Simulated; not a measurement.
# How long does HSE06 take for Mg32AsTe31?

The system is a supercell of composition Mg32AsTe31 with a charge of +1 per cell. A run at the HSE06 level (64 atoms, 1×1×1 shifted k mesh) took 2.7 min, on one NVIDIA GB300 GPU and 8 threads of an Arm Neoverse V2. Every run below took under five minutes.

Cell: 64 atoms, edges of 12.878 Å, angles of 90°, 33.37 Å³ per atom. Single point with forces, populations and analysis of states, computed with an electronic-structure code. Settings: plane waves to 420 eV with PAW; a 1×1×1 shifted k mesh; spin-polarised; symmetry off. HSE06 took 2.7 min on one NVIDIA GB300 GPU and 8 threads of an Arm Neoverse V2. Result: largest force 0.421 eV/Å.

At one k point in this cell, the results of HSE06 may be off.

Starting cell: 64 atoms, edges of 12.878 Å, angles of 90°, 33.37 Å³ per atom. Its atoms' positions may differ from those above. Relaxation of the atoms, run with an electronic-structure code. Further output: populations. Settings: plane waves to 420 eV with PAW; a 1×1×1 shifted k mesh; spin-polarised; symmetry off. PBEsol took 22 s on one NVIDIA GB300 GPU and 8 threads of an Arm Neoverse V2. Result: gap 0.15 eV, net moment 2.00 μB.

The HSE06 run was launched with `dft run in.yaml --threads 8 --pin off --max-ram 118750MiB --runs-dir r --events-out ev --progress --plain --backend cuda --devices 0,`.

Each time is the wall time of a single run on a shared host, where other jobs can slow it. Other jobs may have used the GPU too. The times of the program are those of a development build of December 2026. With spin, its times can include a search for a lower state. Gaps lie between the cell's highest filled and lowest empty level on the k mesh. The results hold for the settings shown, and need not be converged.
